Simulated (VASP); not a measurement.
# How long does r²SCAN take for Ti7Al24?

The system is a supercell of composition Ti7Al24. A run at the r²SCAN level (31 atoms, 2×2×2 k mesh) took 25 min in VASP, with 1 MPI rank on an AMD EPYC (Zen 5).

Cell: 31 atoms, edges of 7.690, 7.690 and 8.624 Å, angles of 90°, 16.45 Å³ per atom. Single points with forces and stress, run with VASP 6.6.1. Settings: no spin polarisation. Each one ran with 1 MPI rank on an AMD EPYC (Zen 5).
- PBE (plane waves to 400 eV with PAW (Al, Ti_sv); 3×3×3 mesh): 13 min; no gap, pressure −0.6 GPa, largest force 0.054 eV/Å
- r²SCAN (plane waves to 440 eV with PAW (Al, Ti_sv); 2×2×2 mesh): 25 min; no gap, pressure −2.5 GPa, largest force 0.041 eV/Å

No cost ratio is given, since the runs differ in settings. The time of r²SCAN includes a first step with PBE, which took 8.6 min.

Each step of the r²SCAN run was launched with `mpirun -np 1 vasp_std > vasp.out`.

Each time is the wall time of a single run on a host shared with other jobs, which makes it rough. Results belong to these settings; their convergence is not shown here.
